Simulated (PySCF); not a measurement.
C6H6N2S: results and run times by method

C6H6N2S (SMILES C#Cc1nsnc1CC) has 15 atoms, and is taken here as neutral and with spin multiplicity 1. An NMR calculation at the PBE0/def2-SVPD level (235 basis functions) took 34 s in PySCF, on 1 thread of an Arm Neoverse V2. Every run below took under a minute.

Neighbour distances: N–S 1.62 to 1.63 Å, C–N 1.31 to 1.32 Å, C–C 1.20 to 1.53 Å, C–H 1.05 to 1.09 Å. NMR calculations with field gradients, run with PySCF 2.14.0 (with in-house routines). Settings: density fitting. Each one ran with 1 thread of an Arm Neoverse V2.

Method     Basis                      Mean C shielding (ppm)  Mean H shielding (ppm)  HOMO–LUMO gap (eV)  Wall time  Notes
CAM-B3LYP  6-31G (97 functions)       116.0                   30.47                   8.03                15 s       continuum solvent, acetonitrile
PBE0       def2-SVPD (235 functions)  111.1                   29.60                   5.52                34 s

No cost ratio is given, since the runs differ in settings.

Each time is the wall time of a single run on a shared host, where other jobs can slow it. The results hold for the settings shown, and need not be converged.
